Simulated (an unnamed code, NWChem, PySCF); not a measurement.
The cost of calculations on C4H11N

C4H11N (SMILES CCCCN) has 16 atoms, and is taken here as neutral and with spin multiplicity 1. A run at the CCSD(T)/def2-TZVPP level (309 basis functions) finished in 7.8 min in the unnamed code, on 4 threads of an Intel Xeon Platinum 8488C (Sapphire Rapids).

Neighbour distances: C–N 1.45 Å, C–C 1.52 to 1.53 Å, N–H 1.01 Å, C–H 1.09 to 1.10 Å. Single points, run with the unnamed code. Hardware for each run: 4 threads of an Intel Xeon Platinum 8488C (Sapphire Rapids).

Method     Basis                       Energy (hartree)  Correlation energy (hartree)  HOMO–LUMO gap (eV)  Dipole (D)  Wall time  Notes
BLYP-D4    def2-TZVPP (309 functions)  −213.78064        –                             5.44                –           1.9 s
revPBE-D4  def2-TZVPP (309 functions)  −213.84619        –                             5.59                –           1.9 s
B97M-V     def2-TZVPP (309 functions)  −213.87556        –                             6.21                –           6.0 s
r²SCAN-D4  def2-TZVPP (309 functions)  −213.74846        –                             6.58                1.26        3.5 s      also forces
HSE06-D4   def2-TZVPP (309 functions)  −213.61361        –                             7.06                –           2.8 s
LC-ωPBE    def2-TZVPP (309 functions)  −213.75749        –                             12.73               –           2.4 s
PBE0-D4    def2-TZVPP (309 functions)  −213.62763        –                             7.84                –           2.5 s
B2PLYP     def2-TZVPP (309 functions)  −213.67940        –                             –                   –           5.5 s      5 frozen orbitals
MP2        def2-QZVPP (615 functions)  −213.40045        −0.98510                      –                   –           28 s       5 frozen orbitals
RPA@PBE    def2-TZVPP (309 functions)  −213.90807        −1.54971                      –                   –           5.5 s      5 frozen orbitals
CCSD(T)    def2-TZVPP (309 functions)  −213.42298        −1.01806                      –                   –           7.8 min    5 frozen orbitals

At the same numerical settings on the same kind of machine, B2PLYP/def2-TZVPP took about 2.9 times as long as BLYP-D4/def2-TZVPP, RPA@PBE/def2-TZVPP about 2.9 times and CCSD(T)/def2-TZVPP about 250 times. No ratio to BLYP-D4/def2-TZVPP is drawn for r²SCAN-D4/def2-TZVPP or MP2/def2-QZVPP, since the runs differ in settings.

Another geometry was used too. Neighbour distances: C–N 1.46 Å, C–C 1.52 Å, N–H 1.01 Å, C–H 1.09 to 1.10 Å. Single points, computed with the unnamed code.

Method  Basis                  Energy (hartree)  Correlation energy (hartree)  HOMO–LUMO gap (eV)  Dipole (D)  Wall time  Hardware                                             Notes
PBE     6-31G (67 functions)   −213.43526        –                             6.09                1.59        4.2 s      1 thread, AMD EPYC 9R45 (Zen 5)                      also forces
HF      STO-3G (36 functions)  −209.77042        –                             24.75               1.38        0.74 s     1 thread, AMD EPYC 9R45 (Zen 5)                      also forces
CCSDT   STO-3G (36 functions)  −210.10522        −0.33480                      –                   –           9.6 s      1 thread, Intel Xeon Platinum 8259CL (Cascade Lake)  5 frozen orbitals

No ratio to PBE/6-31G is drawn for CCSDT/STO-3G, since the runs differ in hardware and settings.

The geometry is the same as just above. Single points, run with NWChem 7.3.0. Settings: 6-31G* (92 functions).

Method   Energy (hartree)  Correlation energy (hartree)  HOMO–LUMO gap (eV)  Dipole (D)  Hardware                                               Notes
revPBE   −213.71294        –                             6.49                1.34        1 thread, Intel Xeon Platinum 8259CL (Cascade Lake)    also forces
r²SCAN   −213.64377        –                             7.35                1.38        1 thread, Intel Xeon Platinum 8259CL (Cascade Lake)    also forces
HF       −212.31356        –                             –                   –           1 thread, Intel Xeon Platinum 8559C (Emerald Rapids)   also forces
B3LYP    −213.79176        –                             –                   1.36        1 thread, Intel Xeon Platinum 8259CL (Cascade Lake)    also forces
B2PLYP   −213.50930        –                             –                   –           1 thread, Intel Xeon Platinum 8259CL (Cascade Lake)    5 frozen orbitals
MP2      −212.99842        −0.68485                      –                   –           1 thread, Intel Xeon Platinum 8559C (Emerald Rapids)   5 frozen orbitals; also forces
CCSD(T)  −213.08119        −0.76762                      –                   –           1 thread, Intel Xeon Platinum 8488C (Sapphire Rapids)  5 frozen orbitals

MP2 gives 89 % of the correlation energy of CCSD(T).

The geometry is the same as just above. Single points, computed with PySCF 2.14.0. Settings: 6-31G* (92 functions). Each one ran with 1 thread of an Arm Neoverse V2.

Method   Energy (hartree)  Correlation energy (hartree)  HOMO–LUMO gap (eV)  Dipole (D)  Notes
PBE      −213.48222        –                             6.40                1.35
r²SCAN   −213.64374        –                             7.35                1.38
B3LYP    −213.79176        –                             8.33                1.36
B2PLYP   −213.50930        –                             –                   –           5 frozen orbitals
CCSD(T)  −213.08119        −0.76762                      –                   –           5 frozen orbitals

The CCSD(T)/def2-TZVPP run was launched with:
    dft run in.yaml --threads 4 --pin off --events-out ev --progress --plain --max-ram 10444MiB

Times are wall-clock times, each measured once on a host shared with other jobs, which makes it rough. The times of the unnamed code are those of a development build of December 2026. Unless noted, its times include a search for a lower state from other starts. Results belong to these settings; their convergence is not shown here.
